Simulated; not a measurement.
# What PBE and PBE0 cost for B2H4O5

B2H4O5 has 11 atoms, and is taken here with a charge of −1 and with spin multiplicity 2. A run at the PBE0-D4/def2-TZVPD level (310 basis functions) needed 47 s, on 4 threads of an Arm Neoverse V2. Every run below took under five minutes.

Neighbour distances: O–O 1.46 Å, B–O 1.36 to 1.41 Å, O–H 0.97 to 0.98 Å, B–H 1.21 Å. Single points, run with an electronic-structure code. Settings: def2-TZVPD (310 functions); unrestricted; no search from other starts. Hardware for each run: 4 threads of an Arm Neoverse V2.
- PBE-D4 (started from an earlier run): 20 s; energy −428.10946 hartree
- PBE0-D4: 47 s; energy −428.09449 hartree
- r²SCAN0-D4 (started from an earlier run): 93 s; energy −428.27982 hartree

No ratio to PBE-D4 is drawn for PBE0-D4 or r²SCAN0-D4, because of different settings or a start from an earlier run. The highest filled level lies above zero in at least one run, where the extra charge is then held only by the finite basis.

The PBE0-D4 run was launched with `dft run in.yaml --threads 4 --pin off --events-out ev --progress --plain --max-ram 4787MiB`.

Times are wall-clock times, each measured once on a host shared with other jobs, which makes it rough. The program was a development build of December 2026, and later builds may differ in speed. The results hold for the settings shown, and need not be converged.
